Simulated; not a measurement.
# AlBH3O at 6 levels of theory: results, times and hardware

AlBH3O (SMILES B[O][AlH]) has 6 atoms, and is taken here as neutral and with spin multiplicity 2. A run at the CCSD(T)/def2-TZVPP level (146 basis functions) took 43 s, on 2 threads of an Arm Neoverse V1. Every run below took under a minute.

Neighbour distances: Al–O 1.69 Å, B–O 1.33 Å, Al–H 1.60 Å, B–H 1.20 Å. Single points, computed with an electronic-structure code. Settings: def2-TZVPP (146 functions); unrestricted. Hardware for each run: 2 threads of an Arm Neoverse V1.
- PBE-D4: 2.4 s; energy −344.12003 hartree
- r²SCAN-D4: 6.5 s; energy −344.30292 hartree
- B3LYP-D4: 2.9 s; energy −344.42491 hartree
- PBE0-D4: 2.9 s; energy −344.15073 hartree
- ωB97M-V: 10 s; energy −344.32437 hartree
- CCSD(T) (7 frozen orbitals): 43 s; energy −343.74671 hartree, correlation energy −0.43027 hartree

No ratio to PBE-D4 is drawn for the higher levels, because of different settings or searches for a lower state.

The CCSD(T) run was launched with `dft run in.yaml --threads 2 --pin off --events-out ev --progress --plain --max-ram 4352MiB`.

Each time is the wall time of a single run on a host shared with other jobs, which makes it rough. The program was a development build of December 2026, and later builds may differ in speed. Unless noted, its times include a search for a lower state from other starts. Results belong to these settings; their convergence is not shown here.
